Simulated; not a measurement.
# The cost of calculations on HfV2

The system is a crystal of composition HfV2. A run at the r²SCAN level (6 atoms, 10×10×10 k mesh) took 3.0 min, on 2 threads of an Arm Neoverse N1. Every run below took under ten minutes.

Cell: 6 atoms, space group Imma, edges of 5.169 Å, angles of 120.6°, 118.8° and 90.5°, 16.34 Å³ per atom. Single points with forces and stress, run with an electronic-structure code. Settings: a 10×10×10 k mesh; no spin polarisation.

| Method | Basis | Gap (eV) | Pressure (GPa) | Largest force (eV/Å) | Wall time | Hardware | Notes |
| --- | --- | --- | --- | --- | --- | --- | --- |
| PBE | PAW, 420 eV | none | 0.0 | 0.003 | 52 s | 1 thread, Arm Neoverse V2 |  |
| r²SCAN | PAW, 500 eV | none | −1.9 | 0.008 | 3.0 min | 2 threads, Arm Neoverse N1 | also Bader charges and fields on a grid |

No ratio is drawn from the two times, since the runs differ in hardware and settings.

The starting cell is the same as above. Relaxation at fixed volume, computed with an electronic-structure code. Further output: populations. Settings: plane waves to 500 eV with PAW; an 8×8×8 k mesh; spin-polarised. r²SCAN took 8.4 min on 4 threads of an Arm Neoverse V2. Result: no gap.

The r²SCAN (single point) run was launched with `dft run input.yaml --threads 2 --pin off --max-ram 4096MiB --backend cpu --events-out ev --progress --plain --runs-dir out`.

Times are wall-clock times, each measured once on a host shared with other jobs, which makes it rough. The program was a development build of December 2026, and later builds may differ in speed. With spin, its times can include a search for a lower state. Some runs may not have reached the lowest state. Results belong to these settings; their convergence is not shown here.
